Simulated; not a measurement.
# How long does PBE0 take for Ga4H6O9?

Ga4H6O9 has 19 atoms, and is taken here with a charge of +1 and with spin multiplicity 2. A run at the PBE0-D4/def2-SVP level (284 basis functions) took 1.9 min, on 4 threads of an Arm Neoverse V1.

Neighbour distances include: Ga–Ga 2.61 to 2.88 Å, Ga–O 1.77 to 2.07 Å, O–O 1.46 Å, Ga–H 1.54 Å. Single points, run with an electronic-structure code. Settings: def2-SVP (284 functions); unrestricted; no search from other starts. Each one ran with 4 threads of an Arm Neoverse V1.
- PBE-D4 (started from an earlier run): 30 s; energy −8376.69349 hartree
- PBE0-D4: 1.9 min; energy −8376.79400 hartree

No ratio is drawn from the two times, since the runs differ in settings.

The starting geometry is the same as above. Geometry optimisation, computed with an electronic-structure code. Settings: def2-SVP (284 functions); unrestricted; no search from other starts. r²SCAN-D4 took 17 min on 4 threads of an Arm Neoverse V1. Result: energy −8378.22524 hartree.

The PBE0-D4 run was launched with `dft run in.yaml --threads 4 --pin off --events-out ev --progress --plain --max-ram 6963MiB`.

Times are wall-clock times, each measured once on a shared host, where other jobs can slow it. The times of the program are those of a development build of December 2026. The results hold for the settings shown, and need not be converged.
